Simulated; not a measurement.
# Si2NH3OF2: results and run times by method

Si2NH3OF2 (SMILES [H]N=[SiH]F.[H][O+]=[Si-]F) has 9 atoms, and is taken here as neutral and with spin multiplicity 1. A run at the r²SCAN-D4/def2-SVP level (107 basis functions) needed 2.2 s, on 2 threads of an Intel Xeon Platinum 8259CL (Cascade Lake). Every run below took under ten seconds.

Neighbour distances include: Si–F 1.61 to 1.66 Å, Si–O 1.61 Å, Si–N 1.60 Å, Si–H 1.43 Å. No bond of normal length joins SiHOF and SiNH2F, which come within 2.63 Å. Single points, computed with an electronic-structure code. Each one ran with 2 threads of an Intel Xeon Platinum 8259CL (Cascade Lake).
- r²SCAN-D4 (def2-SVP, 107 functions; no search from other starts): 2.2 s; energy −909.89984 hartree, HOMO–LUMO gap 3.65 eV
- HF (STO-3G, 41 functions): 0.38 s; energy −896.53476 hartree

No ratio is drawn from the two times, since the runs differ in settings.

The r²SCAN-D4/def2-SVP run was launched with `dft run input.yaml --threads 2 --pin off --max-ram 4350MiB --events-out events.jsonl --progress --plain --runs-dir runs`.

Times are wall-clock times, each measured once on a shared host, where other jobs can slow it. The program was a development build of December 2026, and later builds may differ in speed. Unless noted, its times include a search for a lower state from other starts. Results belong to these settings; their convergence is not shown here.
